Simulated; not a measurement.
# The cost of calculations on LiGeH2O

LiGeH2O (SMILES [Li][O][GeH2]) has 5 atoms, and is taken here as neutral and with spin multiplicity 2. A run at the CCSD(T)/def2-TZVPP level (126 basis functions) needed 23 s, on 2 threads of an Arm Neoverse V1. Every run below took under a minute.

Neighbour distances: Ge–O 1.73 Å, Li–O 1.61 Å, Ge–H 1.57 Å. Single points, run with an electronic-structure code. Settings: def2-TZVPP (126 functions); unrestricted. Each one ran with 2 threads of an Arm Neoverse V1.
- PBE-D4: 3.3 s; energy −2160.57981 hartree
- r²SCAN-D4: 4.9 s; energy −2160.94835 hartree
- B3LYP-D4: 2.9 s; energy −2161.05975 hartree
- PBE0-D4: 2.8 s; energy −2160.63399 hartree
- ωB97M-V: 12 s; energy −2160.84616 hartree
- CCSD(T) (10 frozen orbitals): 23 s; energy −2159.45198 hartree, correlation energy −0.55404 hartree

No ratio to PBE-D4 is drawn for the higher levels, because of different settings or searches for a lower state.

The CCSD(T) run was launched with `dft run in.yaml --threads 2 --pin off --events-out ev --progress --plain --max-ram 4352MiB`.

Each time is the wall time of a single run on a shared host, where other jobs can slow it. The program was a development build of December 2026, and later builds may differ in speed. Unless noted, its times include a search for a lower state from other starts. The results hold for the settings shown, and need not be converged.
